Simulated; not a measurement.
# The cost of calculations on C4H8BN

C4H8BN (SMILES BCC=C=NC) has 14 atoms, and is taken here as neutral and with spin multiplicity 1. A run at the CCSD(T)/def2-TZVPP level (298 basis functions) finished in 15 min, on 4 threads of an Arm Neoverse V2.

Neighbour distances include: C–N 1.22 to 1.45 Å, C–C 1.31 to 1.50 Å, B–C 1.55 Å, C–H 1.09 to 1.11 Å. Single points, run with an electronic-structure code. Hardware for each run: 4 threads of an Arm Neoverse V2.

| Method | Basis | Energy (hartree) | Correlation energy (hartree) | HOMO–LUMO gap (eV) | Dipole (D) | Wall time | Notes |
| --- | --- | --- | --- | --- | --- | --- | --- |
| PBE-D4 | def2-TZVPP (298 functions) | −236.53162 | – | 2.74 | 1.77 | 2.8 s | also forces |
| r²SCAN-D4 | def2-TZVPP (298 functions) | −236.70114 | – | 3.34 | 1.76 | 4.8 s | also forces |
| B3LYP-D4 | def2-TZVPP (298 functions) | −236.87822 | – | 4.45 | 1.72 | 5.5 s | also forces |
| PBE0-D4 | def2-TZVPP (298 functions) | −236.55753 | – | 4.90 | – | 3.1 s |  |
| ωB97X-V | def2-TZVPP (298 functions) | −236.77542 | – | 9.34 | – | 8.0 s |  |
| B2PLYP | def2-TZVPP (298 functions) | −236.63093 | – | – | – | 6.5 s | 6 frozen orbitals |
| MP2 | def2-QZVPP (582 functions) | −236.29570 | −1.01187 | – | – | 32 s | 6 frozen orbitals |
| CCSD(T) | def2-TZVPP (298 functions) | −236.31666 | −1.04352 | – | – | 15 min | 6 frozen orbitals |

With matching settings and hardware, r²SCAN-D4/def2-TZVPP took about 1.7 times as long as PBE-D4/def2-TZVPP, and B3LYP-D4/def2-TZVPP about 2.0 times. No ratio to PBE-D4/def2-TZVPP is drawn for the other higher levels, since the runs differ in settings.

The CCSD(T)/def2-TZVPP run was launched with `dft run in.yaml --threads 4 --pin off --events-out ev --progress --plain --max-ram 10444MiB`.

Each time is the wall time of a single run on a host shared with other jobs, which makes it rough. The times of the program are those of a development build of December 2026. Unless noted, its times include a search for a lower state from other starts. Results belong to these settings; their convergence is not shown here.
